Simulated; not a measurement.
# Si3H5F2 at 3 levels of theory: results, times and hardware

Si3H5F2 (SMILES F[SiH]1[F+][SiH2][SiH2]1) has 10 atoms, and is taken here with a charge of +1 and with spin multiplicity 1. A run at the CCSD(T)/def2-SVP level (107 basis functions) finished in 8.7 s, on 2 threads of an Intel Xeon Platinum 8259CL (Cascade Lake). Every run below took under a minute.

Neighbour distances: Si–Si 2.36 to 2.37 Å, Si–F 1.60 to 1.85 Å, Si–H 1.47 to 1.48 Å. Single points, computed with an electronic-structure code. Hardware for each run: 2 threads of an Intel Xeon Platinum 8259CL (Cascade Lake).

| Method | Basis | Energy (hartree) | Correlation energy (hartree) | HOMO–LUMO gap (eV) | Wall time | Notes |
| --- | --- | --- | --- | --- | --- | --- |
| PBE0 | def2-TZVPD (254 functions) | −1070.55355 | – | 6.35 | 13 s | also forces |
| MP2 | def2-TZVPP (258 functions) | −1069.39724 | −0.83743 | – | 10 s | 17 frozen orbitals |
| CCSD(T) | def2-SVP (107 functions) | −1068.69632 | −0.71033 | – | 8.7 s | 17 frozen orbitals |

No ratio to PBE0/def2-TZVPD is drawn for MP2/def2-TZVPP or CCSD(T)/def2-SVP, since the runs differ in settings.

The CCSD(T)/def2-SVP run was launched with `dft run input.yaml --threads 2 --pin off --max-ram 4350MiB --events-out events.jsonl --progress --plain --runs-dir runs`.

Times are wall-clock times, each measured once on a host shared with other jobs, which makes it rough. The program was a development build of December 2026, and later builds may differ in speed. Unless noted, its times include a search for a lower state from other starts. The results hold for the settings shown, and need not be converged.
